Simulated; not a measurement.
# What r²SCAN and CCSD(T) cost for CH2GeP

CH2GeP (SMILES [CH]1=[Ge][PH]1) has 5 atoms, and is taken here as neutral and with spin multiplicity 2. A run at the CCSD(T)/def2-SVP level (74 basis functions) needed 7.8 s, on 1 thread of an Intel Xeon 6975P-C (Granite Rapids). Every run below took under ten seconds.

Neighbour distances include: Ge–P 2.75 Å, Ge–C 1.86 Å, C–P 1.73 Å, P–H 1.50 Å. Single points, computed with an electronic-structure code. Settings: unrestricted. Each run used 1 thread of an Intel Xeon 6975P-C (Granite Rapids).

| Method | Basis | Energy (hartree) | Correlation energy (hartree) | Dipole (D) | Wall time | Notes |
| --- | --- | --- | --- | --- | --- | --- |
| PBE0 | def2-TZVPD (152 functions) | −2457.17585 | – | 1.07 | 6.9 s | also forces |
| MP2 | def2-TZVPP (149 functions) | −2455.59973 | −0.50623 | – | 8.1 s | 15 frozen orbitals |
| CCSD(T) | def2-SVP (74 functions) | −2455.15002 | −0.48488 | – | 7.8 s | 15 frozen orbitals |

No ratio to PBE0/def2-TZVPD is drawn for MP2/def2-TZVPP or CCSD(T)/def2-SVP, since the runs differ in settings. ⟨S²⟩ of the unrestricted determinant reaches 1.06, against 0.75 for a pure spin state.

Another geometry was used too. Neighbour distances include: Ge–P 2.42 Å, Ge–C 1.87 Å, C–P 1.76 Å, P–H 1.41 Å. Single point, run with an electronic-structure code. Settings: def2-SVP (74 functions); unrestricted; no search from other starts. r²SCAN-D4 took 1.8 s on 1 thread of an Intel Xeon 6975P-C (Granite Rapids). Result: energy −2457.13174 hartree.

The CCSD(T)/def2-SVP run was launched with `dft run input.yaml --threads 1 --pin off --max-ram 2610MiB --events-out events.jsonl --progress --plain --runs-dir runs`.

Each time is the wall time of a single run on a host shared with other jobs, which makes it rough. The program was a development build of December 2026, and later builds may differ in speed. Unless noted, its times include a search for a lower state from other starts. The results hold for the settings shown, and need not be converged.
